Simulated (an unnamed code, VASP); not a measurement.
ZnGe3O4: results and run times by method

The system is a crystal of composition ZnGe3O4. A relaxation of cell and atoms at the r²SCAN+rVV10 level (8 atoms, 8×8×4 k mesh) needed 3.4 min in the unnamed code, on 4 threads of an Arm Neoverse V1.

Starting cell: 8 atoms, space group Cm, edges of 6.753, 6.753 and 6.555 Å, angles of 115.6°, 115.6° and 25.9°, 14.61 Å³ per atom. Relaxation of cell and atoms, computed with the unnamed code. Settings: plane waves to 500 eV with PAW; an 8×8×4 k mesh; no spin polarisation. r²SCAN+rVV10 took 3.4 min on 4 threads of an Arm Neoverse V1. Result: relaxed volume 14.57 Å³/atom, gap 1.97 eV.

The cell is the same as at the start above. Single point with forces and stress, run with VASP 6.6.1. Settings: plane waves to 520 eV with PAW (Ge_d, O, Zn); an 8×8×4 k mesh; no spin polarisation; PBEsol. Result: gap 1.67 eV, pressure 0.3 GPa, largest force 0.089 eV/Å.

The r²SCAN+rVV10 run was launched with:
    dft run input.yaml --threads 4 --pin off --max-ram 4608MiB --backend cpu --events-out ev --progress --plain --runs-dir out

Each time is the wall time of a single run on a shared host, where other jobs can slow it. The unnamed code was a development build of December 2026, and later builds may differ in speed. Gaps are read on the k mesh, which can miss the band edges. The results hold for the settings shown, and need not be converged.
